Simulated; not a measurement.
# Fe2Ni: results and run times by method

The system is a crystal of composition Fe2Ni. A relaxation of cell and atoms at the r²SCAN level (6 atoms, 10×10×10 k mesh) finished in 6.7 min, on 1 thread of an Arm Neoverse V2.

Starting cell: 6 atoms, space group Fd-3m, edges of 4.616 Å, angles of 60°, 11.59 Å³ per atom. Relaxations of cell and atoms, run with an electronic-structure code. Further output: populations. Settings: a 10×10×10 k mesh; spin-polarised.

| Method | Basis | Relaxed volume (Å³/atom) | Gap (eV) | Net moment (μB) | Wall time | Hardware | Notes |
| --- | --- | --- | --- | --- | --- | --- | --- |
| PBE | PAW, 420 eV | 11.72 | none | 9.82 | 2.3 min | 1 thread, Intel Xeon Platinum 8488C (Sapphire Rapids) | also fields on a grid |
| r²SCAN | PAW, 500 eV | 11.99 | none | 12.30 | 6.7 min | 1 thread, Arm Neoverse V2 |  |

No ratio is drawn from the two times, since the runs differ in hardware and settings.

The r²SCAN run was launched with `dft run input.yaml --threads 1 --pin off --max-ram 3072MiB --backend cpu --events-out ev --progress --plain --runs-dir out`.

Times are wall-clock times, each measured once on a host shared with other jobs, which makes it rough. The program was a development build of December 2026, and later builds may differ in speed. With spin, its times can include a search for a lower state. Some runs may not have reached the lowest state. Results belong to these settings; their convergence is not shown here.
